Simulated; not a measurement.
Timings for C2H10Al2Si: PBE, CCSD(T) and more

C2H10Al2Si (SMILES C[CH]([AlH2])[AlH][SiH3]) has 15 atoms, and is taken here as neutral and with spin multiplicity 1. A run at the CCSD(T)/def2-TZVPP level (328 basis functions) finished in 23 min, on 4 threads of an Arm Neoverse V1.

Neighbour distances include: Al–Si 2.46 Å, Al–C 1.94 to 1.95 Å, C–C 1.54 Å, Si–H 1.49 Å. Single points, run with an electronic-structure code. Each one ran with 4 threads of an Arm Neoverse V1.

Method     Basis                       Energy (hartree)  Correlation energy (hartree)  HOMO–LUMO gap (eV)  Dipole (D)  Wall time  Notes
PBE-D4     def2-TZVPP (328 functions)  −856.05551        –                             3.22                1.17        6.5 s      also forces
r²SCAN-D4  def2-TZVPP (328 functions)  −856.46463        –                             3.65                1.18        11 s       also forces
PBE0-D4    def2-TZVPP (328 functions)  −856.15134        –                             5.03                –           7.5 s
ωB97M-V    def2-TZVPP (328 functions)  −856.47596        –                             8.66                1.15        25 s       also forces
ωB97X-V    def2-TZVPP (328 functions)  −856.45293        –                             9.12                –           17 s
B2PLYP     def2-TZVPP (328 functions)  −856.15675        –                             –                   –           13 s       17 frozen orbitals
MP2        def2-QZVPP (624 functions)  −855.06292        −0.68711                      –                   –           55 s       17 frozen orbitals
CCSD(T)    def2-TZVPP (328 functions)  −855.09483        −0.74589                      –                   –           23 min     17 frozen orbitals

At the same numerical settings on the same kind of machine, r²SCAN-D4/def2-TZVPP took about 1.7 times as long as PBE-D4/def2-TZVPP, and ωB97M-V/def2-TZVPP about 3.8 times. No ratio to PBE-D4/def2-TZVPP is drawn for the other higher levels, since the runs differ in settings.

The CCSD(T)/def2-TZVPP run was launched with:
    dft run in.yaml --threads 4 --pin off --events-out ev --progress --plain --max-ram 10444MiB

Times are wall-clock times, each measured once on a shared host, where other jobs can slow it. The times of the program are those of a development build of December 2026. Unless noted, its times include a search for a lower state from other starts. The results hold for the settings shown, and need not be converged.
